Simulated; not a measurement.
# Ga4P4: results and run times by method

Ga4P4 has 8 atoms, and is taken here with a charge of +1 and with spin multiplicity 2. A run at the PBE0-D4/def2-SVP level (200 basis functions) needed 80 s, on 4 threads of an Arm Neoverse V2.

Neighbour distances: Ga–Ga 2.99 Å, Ga–P 2.52 Å, P–P 2.29 Å. Single points, computed with an electronic-structure code. Settings: def2-SVP (200 functions); unrestricted; no search from other starts. Hardware for each run: 4 threads of an Arm Neoverse V2.
- PBE-D4 (started from an earlier run): 30 s; energy −9061.56670 hartree
- PBE0-D4: 80 s; energy −9061.80001 hartree

No ratio is drawn from the two times, since the runs differ in settings.

The PBE0-D4 run was launched with `dft run in.yaml --threads 4 --pin off --events-out ev --progress --plain --max-ram 4787MiB`.

Times are wall-clock times, each measured once on a host shared with other jobs, which makes it rough. The program was a development build of December 2026, and later builds may differ in speed. Results belong to these settings; their convergence is not shown here.
